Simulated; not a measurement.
# PtPd3Se4: results and run times by method

The system is a crystal of composition PtPd3Se4. A run at the r²SCAN level (16 atoms, 6×6×6 k mesh) finished in 1.7 min, on 1 thread of an AMD EPYC 9R45 (Zen 5).

Cell: 16 atoms, space group P4_2/m, edges of 6.827, 6.827 and 7.010 Å, angles of 90°, 20.42 Å³ per atom. Single points with forces and stress, run with an electronic-structure code. Settings: no spin polarisation. Each run used 1 thread of an AMD EPYC 9R45 (Zen 5).

| Method | Basis | k mesh | Gap (eV) | Pressure (GPa) | Largest force (eV/Å) | Wall time |
| --- | --- | --- | --- | --- | --- | --- |
| PBE | PAW, 420 eV | 4×4×4 | none | 0.0 | 0.005 | 19 s |
| r²SCAN | PAW, 500 eV | 6×6×6 | none | −2.4 | 0.072 | 1.7 min |

No ratio is drawn from the two times, since the runs differ in settings.

The r²SCAN run was launched with `dft run input.yaml --threads 1 --pin off --max-ram 2560MiB --backend cpu --events-out ev --progress --plain --runs-dir out`.

Each time is the wall time of a single run on a host shared with other jobs, which makes it rough. The program was a development build of December 2026, and later builds may differ in speed. The results hold for the settings shown, and need not be converged.
